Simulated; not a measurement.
# Timings for Li15CaNb16O48: PBE, HSE06 and more

The system is a supercell of composition Li15CaNb16O48 with a charge of −1 per cell. A run at the HSE06 level (80 atoms, 1×1×1 k mesh) took 37 s, on 8 threads of an AMD EPYC 9R45 (Zen 5), building on an earlier run. Every run below took under a minute.

Cell: 80 atoms, edges of 11.101 Å, angles of 55.7°, 10.90 Å³ per atom. Single points with forces, run with an electronic-structure code. Settings: a 1×1×1 k mesh; no spin polarisation. Each run used 8 threads of an AMD EPYC 9R45 (Zen 5).
- PBE (plane waves to 420 eV with PAW (an earlier set); started from an earlier run): 1.4 s; gap 0.48 eV, largest force 0.019 eV/Å
- r²SCAN (plane waves to 500 eV with PAW (an earlier set)): 6.4 s; gap 0.51 eV, largest force 0.174 eV/Å
- HSE06 (plane waves to 420 eV with PAW (an earlier set); started from an earlier run; also populations and analysis of states): 37 s; gap 0.90 eV, largest force 0.543 eV/Å

No ratio to PBE is drawn for r²SCAN or HSE06, since the runs differ in settings. The gap is 0.42 eV wider with HSE06 than with PBE. At one k point in this cell, the results of HSE06 may be off.

The HSE06 run was launched with `dft run input.yaml --threads 8 --pin off --max-ram 19783MiB --backend cpu --events-out ev --progress --plain --runs-dir out`.

Times are wall-clock times, each measured once on a host shared with other jobs, which makes it rough. The program was a development build of December 2026, and later builds may differ in speed. Gaps lie between the cell's highest filled and lowest empty level on the k mesh. The 1×1×1 mesh is coarse, and a denser one would cost more. The results hold for the settings shown, and need not be converged.
